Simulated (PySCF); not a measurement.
# The cost of calculations on C7H11N

C7H11N (SMILES C#CCC(CC)=NC) has 19 atoms, and is taken here as neutral and with spin multiplicity 1. An NMR calculation at the PBE0/pcSseg-1 level (191 basis functions) finished in 38 s in PySCF, on 1 thread of an Arm Neoverse V1. Every run below took under a minute.

Neighbour distances: C–N 1.26 to 1.43 Å, C–C 1.20 to 1.53 Å, C–H 1.05 to 1.10 Å. NMR calculations with field gradients, run with PySCF 2.14.0 (with in-house routines). Settings: pcSseg-1 (191 functions); density fitting. Hardware for each run: 1 thread of an Arm Neoverse V1.

| Method | Mean C shielding (ppm) | Mean H shielding (ppm) | HOMO–LUMO gap (eV) | Wall time | Notes |
| --- | --- | --- | --- | --- | --- |
| KT3 | 125.8 | 29.29 | 4.51 | 28 s | continuum solvent, cyclohexane; also a triplet excitation |
| PBE0 | 123.5 | 29.32 | 6.77 | 38 s | also fields on a grid |

No cost ratio is given, since the runs differ in settings.

Each time is the wall time of a single run on a shared host, where other jobs can slow it. The results hold for the settings shown, and need not be converged.
